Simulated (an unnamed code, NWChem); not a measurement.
# What CCSD(T) cost for CAgIO

CAgIO has 4 atoms, and is taken here as neutral and with spin multiplicity 1. A run at the CCSD(T)/def2-TZVPP level (168 basis functions) needed 87 s in the unnamed code, on 4 threads of an Arm Neoverse V2, building on an earlier run.

Neighbour distances: Ag–I 2.56 Å, Ag–C 2.04 Å, C–O 1.13 Å. Single points, computed with the unnamed code. Settings: no search from other starts; core potential; started from an earlier run. Each one ran with 4 threads of an Arm Neoverse V2.

| Method | Basis | Energy (hartree) | Correlation energy (hartree) | HOMO–LUMO gap (eV) | Wall time | Notes |
| --- | --- | --- | --- | --- | --- | --- |
| BLYP-D4 | def2-TZVP (152 functions) | −558.05325 | – | 2.30 | 1.2 s |  |
| revPBE-D4 | def2-TZVP (152 functions) | −558.22158 | – | 2.36 | 1.0 s |  |
| B97M-V | def2-TZVP (152 functions) | −558.09643 | – | 2.70 | 4.6 s |  |
| r²SCAN-D4 | def2-TZVP (152 functions) | −558.25542 | – | 2.67 | 2.4 s |  |
| LC-ωPBE | def2-TZVP (152 functions) | −558.11946 | – | 8.73 | 1.5 s |  |
| PBE0-D4 | def2-TZVP (152 functions) | −558.02593 | – | 4.11 | 1.5 s |  |
| ωB97M-V | def2-TZVP (152 functions) | −558.03406 | – | 8.15 | 5.5 s |  |
| B2PLYP | def2-TZVP (152 functions) | −557.75909 | – | – | 2.8 s | 6 frozen orbitals |
| MP2 | def2-TZVP (152 functions) | −556.98286 | −1.35435 | – | 1.4 s | 6 frozen orbitals |
| RPA@PBE | def2-TZVP (152 functions) | −557.36392 | −1.80073 | – | 2.9 s | 6 frozen orbitals |
| CCSD(T) | def2-TZVPP (168 functions) | −557.15619 | −1.52690 | – | 87 s | 6 frozen orbitals |

No ratio to BLYP-D4/def2-TZVP is drawn for the higher levels, because of different settings or a start from an earlier run.

Another geometry was used too. Neighbour distances: Ag–I 2.55 Å, Ag–C 1.97 Å, C–O 1.13 Å. Single points, computed with NWChem 7.3.0. Each run used 1 thread of an Intel Xeon 6975P-C (Granite Rapids).

| Method | Basis | Energy (hartree) | Correlation energy (hartree) | HOMO–LUMO gap (eV) | Dipole (D) | Notes |
| --- | --- | --- | --- | --- | --- | --- |
| PBE | def2-SVPD (112 functions) | −557.85139 | – | – | 4.29 | core potential; also forces |
| r²SCAN | STO-3G (64 functions) | −12113.58852 | – | 2.09 | 2.12 | also forces |
| HF | def2-SVP (85 functions) | −555.44031 | – | 9.53 | 6.87 | core potential; also forces |
| PBE0 | def2-SVP (85 functions) | −557.84219 | – | – | – | core potential; also forces |
| B2PLYP | def2-SVPD (112 functions) | −557.41516 | – | – | – | 6 frozen orbitals; core potential |
| CCSD(T) | STO-3G (64 functions) | −12108.81416 | −0.21915 | – | – | 34 frozen orbitals |

No ratio to PBE/def2-SVPD is drawn for the higher levels, since the runs differ in settings.

The CCSD(T)/def2-TZVPP run was launched with `dft run in.yaml --threads 4 --pin off --events-out ev --progress --plain --max-ram 3916MiB`.

Times are wall-clock times, each measured once on a shared host, where other jobs can slow it. The unnamed code was a development build of December 2026, and later builds may differ in speed. Results belong to these settings; their convergence is not shown here.
